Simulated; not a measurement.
The cost of calculations on C4H5OP

C4H5OP (SMILES Cc1cocp1) has 11 atoms, and is taken here as neutral and with spin multiplicity 1. A run at the CCSD(T)/def2-SVP level (113 basis functions) needed 17 s, on 2 threads of an Intel Xeon at 2.7 GHz. Every run below took under a minute.

Neighbour distances: C–P 1.71 to 1.80 Å, C–O 1.35 Å, C–C 1.36 to 1.50 Å, C–H 1.09 to 1.10 Å. Single points, run with an electronic-structure code. Each one ran with 2 threads of an Intel Xeon at 2.7 GHz.

Method   Basis                       Energy (hartree)  Correlation energy (hartree)  Wall time  Notes
MP2      def2-TZVPP (267 functions)  −571.07096        −1.02975                      14 s       10 frozen orbitals
CCSD(T)  def2-SVP (113 functions)    −570.57291        −0.91144                      17 s       10 frozen orbitals

No ratio is drawn from the two times, since the runs differ in settings.

Another geometry was used too. Neighbour distances: C–P 1.71 to 1.78 Å, C–O 1.34 Å, C–C 1.36 to 1.49 Å, C–H 1.08 to 1.09 Å. Single point, computed with an electronic-structure code. Settings: def2-SVP (113 functions); no search from other starts. r²SCAN-D4 took 2.3 s on 2 threads of an Intel Xeon at 2.7 GHz. Result: energy −571.55254 hartree.

The CCSD(T)/def2-SVP run was launched with:
    dft run input.yaml --threads 2 --pin off --max-ram 4350MiB --events-out events.jsonl --progress --plain --runs-dir runs

Times are wall-clock times, each measured once on a shared host, where other jobs can slow it. The program was a development build of December 2026, and later builds may differ in speed. Unless noted, its times include a search for a lower state from other starts. The results hold for the settings shown, and need not be converged.
